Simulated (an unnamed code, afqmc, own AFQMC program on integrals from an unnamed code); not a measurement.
# The cost of calculations on C2H9GeOSi

C2H9GeOSi has 14 atoms, and is taken here as neutral and with spin multiplicity 2. A run at the CCSD(T)/def2-TZVPP level (309 basis functions) needed 17 s in the unnamed code, on one NVIDIA H100 GPU and 1 thread of an AMD EPYC 7R13 (Zen 3).

Neighbour distances include: Ge–C 1.97 Å, Si–O 1.67 Å, Si–C 1.87 Å, C–O 1.40 Å. Single points, computed with the unnamed code. Settings: unrestricted. Each run used one NVIDIA H100 GPU and 1 thread of an AMD EPYC 7R13 (Zen 3).

| Method | Basis | Energy (hartree) | Correlation energy (hartree) | Wall time | Notes |
| --- | --- | --- | --- | --- | --- |
| PBE | def2-TZVP (232 functions) | −2522.72849 | – | 3.7 s |  |
| r²SCAN | def2-TZVP (232 functions) | −2523.27486 | – | 5.5 s |  |
| B3LYP | def2-TZVP (232 functions) | −2523.47251 | – | 5.5 s |  |
| PBE0 | def2-TZVP (232 functions) | −2522.83018 | – | 3.4 s |  |
| ωB97M-V | def2-TZVP (232 functions) | −2523.17414 | – | 7.0 s |  |
| B2PLYP | def2-TZVP (232 functions) | −2522.72335 | – | 4.6 s | 22 frozen orbitals |
| MP2 | def2-QZVPP (600 functions) | −2521.13606 | −0.87089 | 10 s | 22 frozen orbitals |
| CCSD(T) | def2-TZVPP (309 functions) | −2521.11178 | −0.90541 | 17 s | 22 frozen orbitals |

No ratio to PBE/def2-TZVP is drawn for the higher levels, because of different settings or searches for a lower state.

The geometry is the same as above. Single point, computed with afqmc (an in-house AFQMC program). Settings: def2-SVP (137 functions); unrestricted; 31 correlated electrons; integrals made beforehand. AFQMC/CISD (phaseless, with the CISD trial state; statistical error 0.65 millihartree) result: energy −2520.39507 hartree.

The CCSD(T)/def2-TZVPP run was launched with `dft run in.yaml --threads 1 --pin off --events-out ev --progress --plain --max-ram 24576MiB --backend cuda --devices 0, --max-vram 18GiB`.

Each time is the wall time of a single run on a shared host, where other jobs can slow it. Other jobs may have used the GPU too. The times of the unnamed code are those of a development build of December 2026. Unless noted, its times include a search for a lower state from other starts. Results belong to these settings; their convergence is not shown here.
